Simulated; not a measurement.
Timings for C2H4O2Si: LDA, CCSD(T) and more

C2H4O2Si (SMILES O=C1CO[SiH2]1) has 9 atoms, and is taken here as neutral and with spin multiplicity 1. A run at the CCSD(T)/def2-TZVPP level (222 basis functions) took 2.5 min, on 2 threads of an Arm Neoverse V2. Every run below took under five minutes.

Neighbour distances include: Si–O 1.67 Å, Si–C 1.95 Å, C–O 1.19 to 1.43 Å, C–C 1.54 Å. Single points, run with an electronic-structure code. Hardware for each run: 2 threads of an Arm Neoverse V2.

Method        Basis                       Energy (hartree)  Correlation energy (hartree)  HOMO–LUMO gap (eV)  Dipole (D)  Wall time  Notes
LDA           def2-TZVPP (222 functions)  −515.69974        –                             2.85                –           1.8 s
BLYP-D4       def2-TZVPP (222 functions)  −518.61079        –                             2.99                –           3.1 s
B97M-V        def2-TZVPP (222 functions)  −518.53067        –                             3.54                –           14 s
r²SCAN-D4     def2-TZVPP (222 functions)  −518.50453        –                             3.34                1.02        7.0 s      also forces
HF            def2-TZVP (185 functions)   −516.81641        –                             –                   1.54        3.0 s      also forces
CAM-B3LYP-D4  def2-TZVPP (222 functions)  −518.57095        –                             8.00                –           4.4 s
HSE06-D4      def2-TZVPP (222 functions)  −518.26030        –                             4.59                –           4.4 s
PBE0-D4       def2-TZVPP (222 functions)  −518.27807        –                             5.38                –           4.1 s
PBE-QIDH      def2-TZVPP (222 functions)  −518.15101        –                             –                   –           7.5 s      9 frozen orbitals
MP2           def2-QZVPP (418 functions)  −517.79588        −0.95877                      –                   –           31 s       9 frozen orbitals
RPA@PBE       def2-TZVPP (222 functions)  −518.18003        −1.42902                      –                   –           8.0 s      9 frozen orbitals
CCSD(T)       def2-TZVPP (222 functions)  −517.77528        −0.95772                      –                   –           2.5 min    9 frozen orbitals

At the same numerical settings on the same kind of machine, PBE-QIDH/def2-TZVPP took about 4.2 times as long as LDA/def2-TZVPP, RPA@PBE/def2-TZVPP about 4.5 times and CCSD(T)/def2-TZVPP about 84 times. No ratio to LDA/def2-TZVPP is drawn for r²SCAN-D4/def2-TZVPP or MP2/def2-QZVPP, since the runs differ in settings.

The CCSD(T)/def2-TZVPP run was launched with:
    dft run in.yaml --threads 2 --pin off --events-out ev --progress --plain --max-ram 4352MiB

Each time is the wall time of a single run on a shared host, where other jobs can slow it. The program was a development build of December 2026, and later builds may differ in speed. Unless noted, its times include a search for a lower state from other starts. Results belong to these settings; their convergence is not shown here.
